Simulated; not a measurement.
# SiPNH3 at 2 levels of theory: results, times and hardware

SiPNH3 (SMILES [SiH]=NP) has 6 atoms, and is taken here as neutral and with spin multiplicity 2. A run at the r²SCAN-D4/def2-SVP level (65 basis functions) finished in 12 s, on 1 thread of an Intel Xeon at 2.5 GHz (Skylake/Cascade Lake). Every run below took under a minute.

Neighbour distances: P–N 1.66 Å, Si–N 1.64 Å, P–H 1.41 Å, Si–H 1.47 Å. Single points, computed with an electronic-structure code. Settings: unrestricted. Hardware for each run: 1 thread of an Intel Xeon at 2.5 GHz (Skylake/Cascade Lake).

| Method | Basis | Energy (hartree) | Wall time | Notes |
| --- | --- | --- | --- | --- |
| r²SCAN-D4 | def2-SVP (65 functions) | −686.99978 | 12 s | no search from other starts |
| HF | STO-3G (26 functions) | −677.91340 | 4.6 s |  |

No cost ratio is given, since the runs differ in settings. A busy host probably lengthened the runs of r²SCAN-D4/def2-SVP and HF/STO-3G.

The r²SCAN-D4/def2-SVP run was launched with `dft run input.yaml --threads 1 --pin off --max-ram 2610MiB --events-out events.jsonl --progress --plain --runs-dir runs`.

Each time is the wall time of a single run on a host shared with other jobs, which makes it rough. The program was a development build of December 2026, and later builds may differ in speed. Unless noted, its times include a search for a lower state from other starts. The results hold for the settings shown, and need not be converged.
